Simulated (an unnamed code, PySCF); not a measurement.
# How long does CCSD(T) take for C4H10P2S?

C4H10P2S (SMILES C=CCP(C)(P)=S) has 17 atoms, and is taken here as neutral and with spin multiplicity 1. A run at the CCSD(T)/def2-SVP level (160 basis functions) needed 48 s in the unnamed code, on 4 threads of an Arm Neoverse V1.

Neighbour distances include: P–S 1.96 Å, P–P 2.26 Å, C–P 1.84 to 1.87 Å, C–C 1.35 to 1.50 Å. Single points, computed with the unnamed code. Each one ran with 4 threads of an Arm Neoverse V1.

| Method | Basis | Energy (hartree) | Correlation energy (hartree) | Wall time | Notes |
| --- | --- | --- | --- | --- | --- |
| MP2 | def2-TZVPP (390 functions) | −1237.56864 | −1.16776 | 18 s | 19 frozen orbitals |
| CCSD(T) | def2-SVP (160 functions) | −1236.89705 | −1.05319 | 48 s | 19 frozen orbitals |

No cost ratio is given, since the runs differ in settings.

Another geometry was used too. Neighbour distances include: P–S 1.95 Å, P–P 2.20 Å, C–P 1.84 to 1.86 Å, C–C 1.32 to 1.49 Å. TDDFT calculation with polarisability, computed with PySCF 2.14.0 (with in-house routines). Settings: def2-SVPD (235 functions); density fitting; PBE0 (6 singlets and 2 triplets). Result: lowest singlet excitation 4.54 eV, HOMO–LUMO gap 5.52 eV.

Neighbour distances include: P–S 1.95 Å, P–P 2.20 Å, C–P 1.84 to 1.86 Å, C–C 1.32 to 1.49 Å. Single point, computed with the unnamed code. Settings: def2-SVP (160 functions); no search from other starts. r²SCAN-D4 took 2.9 s on 4 threads of an Arm Neoverse V1. Result: energy −1238.72082 hartree.

The CCSD(T)/def2-SVP run was launched with `dft run input.yaml --threads 4 --pin off --max-ram 7830MiB --events-out events.jsonl --progress --plain --runs-dir runs`.

Each time is the wall time of a single run on a host shared with other jobs, which makes it rough. The times of the unnamed code are those of a development build of December 2026. Unless noted, its times include a search for a lower state from other starts. Results belong to these settings; their convergence is not shown here.
